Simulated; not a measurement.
# C4H8OS at 3 levels of theory: results, times and hardware

C4H8OS (SMILES CC(C)(S)C=O) has 14 atoms, and is taken here as neutral and with spin multiplicity 1. A run at the CCSD(T)/def2-SVP level (128 basis functions) finished in 17 s, on 2 threads of an Intel Xeon Platinum 8488C (Sapphire Rapids).

Neighbour distances include: C–S 1.87 Å, C–O 1.20 Å, C–C 1.53 Å, S–H 1.35 Å. Single points, computed with an electronic-structure code. Each one ran with 2 threads of an Intel Xeon Platinum 8488C (Sapphire Rapids).
- MP2 (def2-TZVPP, 309 functions; 10 frozen orbitals): 9.6 s; energy −629.70719 hartree, correlation energy −1.09250 hartree
- CCSD(T) (def2-SVP, 128 functions; 10 frozen orbitals): 17 s; energy −629.18506 hartree, correlation energy −0.97027 hartree

No cost ratio is given, since the runs differ in settings.

Another geometry was used too. Neighbour distances include: C–S 1.85 Å, C–O 1.20 Å, C–C 1.51 to 1.53 Å, S–H 1.33 Å. Single point, run with an electronic-structure code. Settings: def2-SVP (128 functions); no search from other starts. r²SCAN-D4 took 1.7 s on 2 threads of an Intel Xeon Platinum 8488C (Sapphire Rapids). Result: energy −630.18836 hartree, HOMO–LUMO gap 3.74 eV.

The CCSD(T)/def2-SVP run was launched with `dft run input.yaml --threads 2 --pin off --max-ram 5220MiB --events-out events.jsonl --progress --plain --runs-dir runs`.

Each time is the wall time of a single run on a host shared with other jobs, which makes it rough. The program was a development build of December 2026, and later builds may differ in speed. Unless noted, its times include a search for a lower state from other starts. Results belong to these settings; their convergence is not shown here.
